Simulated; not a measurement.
What HF and r²SCAN cost for C3H9BrSi2

C3H9BrSi2 (SMILES Br[SiH2][SiH2]C1CC1) has 15 atoms, and is taken here as neutral and with spin multiplicity 1. A run at the r²SCAN-D4/def2-SVP level (155 basis functions) finished in 2.3 s, on 4 threads of an Arm Neoverse V1.

Neighbour distances include: Si–Br 2.23 Å, Si–Si 2.31 Å, Si–C 1.88 Å, C–C 1.49 to 1.50 Å. Single points, run with an electronic-structure code. Hardware for each run: 4 threads of an Arm Neoverse V1.

Method     Basis                     Energy (hartree)  Wall time  Notes
r²SCAN-D4  def2-SVP (155 functions)  −3272.17175       2.3 s      no search from other starts
HF         STO-3G (60 functions)     −3233.37550       0.28 s

No ratio is drawn from the two times, since the runs differ in settings.

The r²SCAN-D4/def2-SVP run was launched with:
    dft run input.yaml --threads 4 --pin off --max-ram 7830MiB --events-out events.jsonl --progress --plain --runs-dir runs

Times are wall-clock times, each measured once on a shared host, where other jobs can slow it. The times of the program are those of a development build of December 2026. Unless noted, its times include a search for a lower state from other starts. The results hold for the settings shown, and need not be converged.
